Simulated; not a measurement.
# C2H6GeSi: results and run times by method

C2H6GeSi (SMILES [SiH3][C]1=[CH][GeH2]1) has 10 atoms, and is taken here as neutral and with spin multiplicity 1. A run at the CCSD(T)/def2-TZVPP level (236 basis functions) needed 1.9 min, on 4 threads of an Arm Neoverse V1. Every run below took under five minutes.

Neighbour distances include: Ge–C 1.90 to 1.94 Å, Si–C 1.84 Å, C–C 1.32 Å, Ge–H 1.53 Å. Single points, computed with an electronic-structure code. Each run used 4 threads of an Arm Neoverse V1.

| Method | Basis | Energy (hartree) | Correlation energy (hartree) | HOMO–LUMO gap (eV) | Dipole (D) | Wall time | Notes |
| --- | --- | --- | --- | --- | --- | --- | --- |
| PBE-D4 | def2-TZVPP (236 functions) | −2445.69218 | – | 4.00 | 0.45 | 2.4 s | also forces |
| r²SCAN-D4 | def2-TZVPP (236 functions) | −2446.17954 | – | 4.39 | 0.46 | 4.5 s | also forces |
| B3LYP-D4 | def2-TZVPP (236 functions) | −2446.34899 | – | 5.65 | 0.50 | 4.3 s | also forces |
| PBE0-D4 | def2-TZVPP (236 functions) | −2445.78452 | – | 6.03 | – | 2.9 s |  |
| ωB97X-V | def2-TZVPP (236 functions) | −2446.00280 | – | 10.47 | – | 8.0 s |  |
| B2PLYP | def2-TZVPP (236 functions) | −2445.69835 | – | – | – | 5.5 s | 16 frozen orbitals |
| MP2 | def2-QZVPP (453 functions) | −2444.52142 | −0.99096 | – | – | 22 s | 16 frozen orbitals |
| CCSD(T) | def2-TZVPP (236 functions) | −2444.24338 | −0.76734 | – | – | 1.9 min | 16 frozen orbitals |

With matching settings and hardware, r²SCAN-D4/def2-TZVPP took about 1.9 times as long as PBE-D4/def2-TZVPP, and B3LYP-D4/def2-TZVPP about 1.8 times. No ratio to PBE-D4/def2-TZVPP is drawn for the other higher levels, since the runs differ in settings.

The CCSD(T)/def2-TZVPP run was launched with `dft run in.yaml --threads 4 --pin off --events-out ev --progress --plain --max-ram 10444MiB`.

Times are wall-clock times, each measured once on a host shared with other jobs, which makes it rough. The program was a development build of December 2026, and later builds may differ in speed. Unless noted, its times include a search for a lower state from other starts. The results hold for the settings shown, and need not be converged.
